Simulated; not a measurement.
The cost of calculations on CH7NSi

CH7NSi has 10 atoms, and is taken here as neutral and with spin multiplicity 1. A run at the CCSD(T)/def2-TZVPP level (202 basis functions) took 52 s, on 2 threads of an Arm Neoverse V2.

Neighbour distances include: Si–C 1.97 Å, C–N 1.52 Å, Si–H 1.51 to 1.52 Å, N–H 1.02 to 1.04 Å. Single points, computed with an electronic-structure code. Settings: def2-TZVPP (202 functions). Each one ran with 2 threads of an Arm Neoverse V2.

Method     Energy (hartree)  Correlation energy (hartree)  HOMO–LUMO gap (eV)  Wall time  Notes
PBE-D4     −386.24516        –                             –                   2.4 s
r²SCAN-D4  −386.43018        –                             –                   4.0 s
B3LYP-D4   −386.55598        –                             –                   2.5 s
PBE0-D4    −386.28343        –                             3.99                2.9 s
ωB97M-V    −386.43477        –                             –                   8.0 s
CCSD(T)    −385.86980        −0.60027                      –                   52 s       7 frozen orbitals

With matching settings and hardware, r²SCAN-D4 took about 1.7 times as long as PBE-D4, ωB97M-V about 3.4 times and CCSD(T) about 22 times.

The CCSD(T) run was launched with:
    dft run in.yaml --threads 2 --pin off --events-out ev --progress --plain --max-ram 4352MiB

Times are wall-clock times, each measured once on a shared host, where other jobs can slow it. The program was a development build of December 2026, and later builds may differ in speed. Unless noted, its times include a search for a lower state from other starts. Results belong to these settings; their convergence is not shown here.
